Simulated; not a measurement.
Timings for Ir4: PBE, RPA@PBE and more

Ir4 has 4 atoms, and is taken here with a charge of −1 and with spin multiplicity 6, which need not be its ground state. A run at the RPA@PBE/def2-TZVPD level (172 basis functions) needed 26 s, on 4 threads of an Arm Neoverse V1, building on an earlier run.

Neighbour distances: Ir–Ir 2.46 to 2.57 Å. Single points, run with an electronic-structure code. Settings: def2-TZVPD (172 functions); unrestricted; no search from other starts; core potential; started from an earlier run. Each run used 4 threads of an Arm Neoverse V1.

Method     Energy (hartree)  Correlation energy (hartree)  Wall time  Notes
LDA        −416.85612        –                             12 s
PBE-D4     −417.62388        –                             29 s
r²SCAN-D4  −417.60342        –                             54 s
LC-ωPBE    −417.33597        –                             31 s
PBE0-D4    −417.33498        –                             32 s
ωB97X-V    −417.12819        –                             1.9 min
B2PLYP     −416.66543        –                             55 s       no frozen orbitals
MP2        −415.51660        −1.71870                      26 s       no frozen orbitals
RPA@PBE    −416.00983        −2.44959                      26 s       no frozen orbitals

No ratio to PBE-D4 is drawn for the higher levels, because of a start from an earlier run. The highest filled level lies above zero in at least one run, where the extra charge is then held only by the finite basis. ⟨S²⟩ of the unrestricted determinant reaches 11.30, against 8.75 for a pure spin state.

The RPA@PBE run was launched with:
    dft run in.yaml --threads 4 --pin off --events-out ev --progress --plain --max-ram 3916MiB

Each time is the wall time of a single run on a shared host, where other jobs can slow it. The program was a development build of December 2026, and later builds may differ in speed. Results belong to these settings; their convergence is not shown here.
